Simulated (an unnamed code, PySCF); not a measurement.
How long does CCSD(T) take for C4H7NSSi?

C4H7NSSi (SMILES Cc1nc([SiH3])cs1) has 14 atoms, and is taken here as neutral and with spin multiplicity 1. A run at the CCSD(T)/def2-SVP level (141 basis functions) needed 80 s in the unnamed code, on 2 threads of an AMD EPYC (Zen 3).

Neighbour distances include: C–S 1.72 to 1.76 Å, Si–C 1.88 Å, C–N 1.28 to 1.36 Å, C–C 1.36 to 1.48 Å. NMR calculations, computed with PySCF 2.14.0 (with in-house routines). Settings: pcSseg-1 (168 functions); density fitting. Hardware for each run: 1 thread of an Arm Neoverse V1.

Method  Mean C shielding (ppm)  Mean H shielding (ppm)  HOMO–LUMO gap (eV)  Notes
revPBE  66.0                    27.53                   4.38
PBE0    64.9                    27.38                   6.29                continuum solvent, dichloromethane

Another geometry was used too. Neighbour distances include: C–S 1.73 to 1.76 Å, Si–C 1.88 Å, C–N 1.30 to 1.38 Å, C–C 1.38 to 1.50 Å. Single points, run with the unnamed code. Hardware for each run: 2 threads of an AMD EPYC (Zen 3).

Method   Basis                       Energy (hartree)  Correlation energy (hartree)  Wall time  Notes
MP2      def2-TZVPP (337 functions)  −897.69360        −1.14665                      41 s       15 frozen orbitals
CCSD(T)  def2-SVP (141 functions)    −897.09683        −1.02671                      80 s       15 frozen orbitals

No cost ratio is given, since the runs differ in settings.

Another geometry was used too. Neighbour distances include: C–S 1.72 to 1.77 Å, Si–C 1.88 Å, C–N 1.28 to 1.36 Å, C–C 1.36 to 1.48 Å. Single point, run with the unnamed code. Settings: def2-SVP (141 functions); no search from other starts. r²SCAN-D4 took 7.5 s on 2 threads of an AMD EPYC (Zen 3). Result: energy −898.52259 hartree, HOMO–LUMO gap 4.73 eV.

The CCSD(T)/def2-SVP run was launched with:
    dft run input.yaml --threads 2 --pin off --max-ram 5220MiB --events-out events.jsonl --progress --plain --runs-dir runs

Each time is the wall time of a single run on a host shared with other jobs, which makes it rough. The unnamed code was a development build of December 2026, and later builds may differ in speed. Unless noted, its times include a search for a lower state from other starts. Results belong to these settings; their convergence is not shown here.
